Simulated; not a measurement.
# What PBE and r²SCAN cost for EuAl26P27

The system is a supercell of composition EuAl26P27 with a charge of −1 per cell. A run at the r²SCAN level (54 atoms, 2×2×2 k mesh) finished in 1.9 min, on 4 threads of an AMD EPYC 9B45 (Zen 5). Every run below took under five minutes.

Starting cell: 54 atoms, edges of 11.563 Å, angles of 60°, 20.25 Å³ per atom. Relaxation of the atoms, computed with an electronic-structure code. Further output: populations and field gradients. Settings: plane waves to 420 eV with PAW; a 2×2×2 k mesh; spin-polarised. PBE took 1.8 min on 4 threads of an Arm Neoverse V2. Result: gap 0.05 eV, net moment 6.97 μB.

Cell: 54 atoms, edges of 11.563 Å, angles of 60°, 20.25 Å³ per atom. Its atoms' positions may differ from those above. Single point with forces, stress, populations, fields on a grid and field gradients, computed with an electronic-structure code. Settings: plane waves to 500 eV with PAW; a 2×2×2 k mesh; spin-polarised. r²SCAN took 1.9 min on 4 threads of an AMD EPYC 9B45 (Zen 5). Result: gap 0.02 eV, largest force 0.097 eV/Å, net moment 6.97 μB.

The r²SCAN run was launched with `dft run input.yaml --threads 4 --pin off --max-ram 8192MiB --backend cpu --events-out ev --progress --plain --runs-dir out`.

Times are wall-clock times, each measured once on a shared host, where other jobs can slow it. The program was a development build of December 2026, and later builds may differ in speed. With spin, its times can include a search for a lower state. Gaps lie between the cell's highest filled and lowest empty level on the k mesh. The results hold for the settings shown, and need not be converged.
